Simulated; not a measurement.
The cost of calculations on C5H11FSi

C5H11FSi (SMILES FC1CCCC1[SiH3]) has 18 atoms, and is taken here as neutral and with spin multiplicity 1. A run at the CCSD(T)/def2-SVP level (157 basis functions) finished in 3.5 min, on 2 threads of an AMD EPYC (Zen 3).

Neighbour distances include: Si–C 1.89 Å, C–F 1.39 Å, C–C 1.53 to 1.54 Å, Si–H 1.49 to 1.50 Å. Single points, computed with an electronic-structure code. Each run used 2 threads of an AMD EPYC (Zen 3).

Method   Basis                       Energy (hartree)  Correlation energy (hartree)  Wall time  Notes
MP2      def2-TZVPP (382 functions)  −585.46609        −1.22876                      80 s       11 frozen orbitals
CCSD(T)  def2-SVP (157 functions)    −584.89679        −1.09615                      3.5 min    11 frozen orbitals

No cost ratio is given, since the runs differ in settings.

Another geometry was used too. Neighbour distances include: Si–C 1.91 Å, C–F 1.39 Å, C–C 1.53 to 1.54 Å, Si–H 1.46 Å. Single point, computed with an electronic-structure code. Settings: def2-SVP (157 functions); no search from other starts. r²SCAN-D4 took 9.7 s on 2 threads of an AMD EPYC (Zen 3). Result: energy −585.97821 hartree, HOMO–LUMO gap 7.62 eV.

The CCSD(T)/def2-SVP run was launched with:
    dft run input.yaml --threads 2 --pin off --max-ram 5220MiB --events-out events.jsonl --progress --plain --runs-dir runs

Times are wall-clock times, each measured once on a shared host, where other jobs can slow it. The times of the program are those of a development build of December 2026. Unless noted, its times include a search for a lower state from other starts. The results hold for the settings shown, and need not be converged.
